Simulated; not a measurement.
# The cost of calculations on MgTl2O4

The system is a crystal of composition MgTl2O4. A relaxation of cell and atoms at the r²SCAN+rVV10 level (7 atoms, 8×8×8 k mesh) took 38 s, on 4 threads of an Arm Neoverse V1. Every run below took under a minute.

Starting cell: 7 atoms, space group R-3m, edges of 9.744 Å, angles of 20.7°, 14.51 Å³ per atom. Relaxation of cell and atoms, run with an electronic-structure code. Settings: plane waves to 500 eV with PAW; an 8×8×8 k mesh; no spin polarisation. r²SCAN+rVV10 took 38 s on 4 threads of an Arm Neoverse V1. Result: relaxed volume 14.39 Å³/atom, gap 0.21 eV.

Starting cell: 7 atoms, space group R-3m, edges of 11.228 Å, angles of 17.2°, 15.39 Å³ per atom. Relaxation of cell and atoms, run with an electronic-structure code. Settings: plane waves to 420 eV with PAW; an 8×8×8 k mesh; no spin polarisation. PBEsol took 51 s on 4 threads of an Arm Neoverse V1. Result: relaxed volume 14.51 Å³/atom, no gap.

The r²SCAN+rVV10 run was launched with `dft run input.yaml --threads 4 --pin off --max-ram 4608MiB --backend cpu --events-out ev --progress --plain --runs-dir out`.

Each time is the wall time of a single run on a host shared with other jobs, which makes it rough. The program was a development build of December 2026, and later builds may differ in speed. Gaps are read on the k mesh, which can miss the band edges. Results belong to these settings; their convergence is not shown here.
